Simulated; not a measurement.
C4H12O2S2: results and run times by method

C4H12O2S2 (SMILES CS(C)=O.CS(C)=O) has 20 atoms, and is taken here as neutral and with spin multiplicity 1. A geometry optimisation at the PBE0-D4/def2-TZVP level (332 basis functions) needed 76 s, on 8 threads of an Arm Neoverse V2.

Neighbour distances at the start: S–O 1.53 Å, C–S 1.84 Å, C–H 1.11 Å. No bond of normal length joins C2H6OS and C2H6OS, which come within 2.22 Å. Geometry optimisation, computed with an electronic-structure code. Settings: def2-TZVP (332 functions). PBE0-D4 took 76 s on 8 threads of an Arm Neoverse V2. Result: energy −1105.96345 hartree, dipole 0.28 D.

Neighbour distances at the start: S–O 1.48 Å, C–S 1.83 to 1.86 Å, C–H 1.08 to 1.09 Å. No bond of normal length joins C2H6OS and C2H6OS, which come within 2.45 Å. Geometry optimisation, run with an electronic-structure code. Settings: def2-SVP (180 functions). PBE-D4 took 15 s on 8 threads of an Arm Neoverse V2. Result: energy −1105.19883 hartree, dipole 0.61 D.

The PBE0-D4/def2-TZVP run was launched with:
    dft run input.yaml --threads 8 --pin off --max-ram 22528MiB --backend cpu --events-out ev --progress --plain --runs-dir out

Times are wall-clock times, each measured once on a host shared with other jobs, which makes it rough. The times of the program are those of a development build of December 2026. Unless noted, its times include a search for a lower state from other starts. The results hold for the settings shown, and need not be converged.
